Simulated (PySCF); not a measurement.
# C4H9ClO3S: results and run times by method

C4H9ClO3S (SMILES COCC(C)S(=O)(=O)Cl) has 18 atoms, and is taken here as neutral and with spin multiplicity 1. An NMR calculation at the PBE0/pcSseg-1 level (212 basis functions) needed 45 s in PySCF, on 1 thread of an Arm Neoverse V1. Every run below took under five minutes.

Neighbour distances include: S–Cl 2.12 Å, S–O 1.44 to 1.45 Å, C–S 1.83 Å, C–O 1.38 to 1.40 Å. NMR calculations, computed with PySCF 2.14.0 (with in-house routines). Settings: pcSseg-1 (212 functions); density fitting. Each run used 1 thread of an Arm Neoverse V1.

| Method | Mean C shielding (ppm) | Mean H shielding (ppm) | HOMO–LUMO gap (eV) | Wall time | Notes |
| --- | --- | --- | --- | --- | --- |
| KT3 | 125.7 | 28.60 | 3.96 | 60 s |  |
| PBE0 | 126.5 | 28.35 | 5.81 | 45 s | continuum solvent, water |

No cost ratio is given, since the runs differ in settings.

Each time is the wall time of a single run on a shared host, where other jobs can slow it. The results hold for the settings shown, and need not be converged.
